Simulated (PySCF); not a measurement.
C5H8O3 at 3 levels of theory: results, times and hardware

C5H8O3 (SMILES CCC1COC(=O)O1) has 16 atoms, and is taken here as neutral and with spin multiplicity 1. An NMR calculation at the PBE0/pcSseg-1 level (176 basis functions) took 22 s in PySCF, on 1 thread of an Arm Neoverse V2. Every run below took under a minute.

Neighbour distances: C–O 1.19 to 1.42 Å, C–C 1.52 to 1.54 Å, C–H 1.09 to 1.10 Å. NMR calculations, run with PySCF 2.14.0 (with in-house routines). Settings: pcSseg-1 (176 functions); density fitting. Each run used 1 thread of an Arm Neoverse V2.

Method     Mean C shielding (ppm)  Mean H shielding (ppm)  HOMO–LUMO gap (eV)  Wall time  Notes
OLYP       111.6                   29.09                   7.03                18 s       continuum solvent, acetone
CAM-B3LYP  111.3                   29.17                   12.32               28 s       continuum solvent, chloroform
PBE0       115.2                   29.25                   9.51                22 s       also field gradients

No ratio to OLYP is drawn for CAM-B3LYP or PBE0, since the runs differ in settings.

Times are wall-clock times, each measured once on a shared host, where other jobs can slow it. Results belong to these settings; their convergence is not shown here.
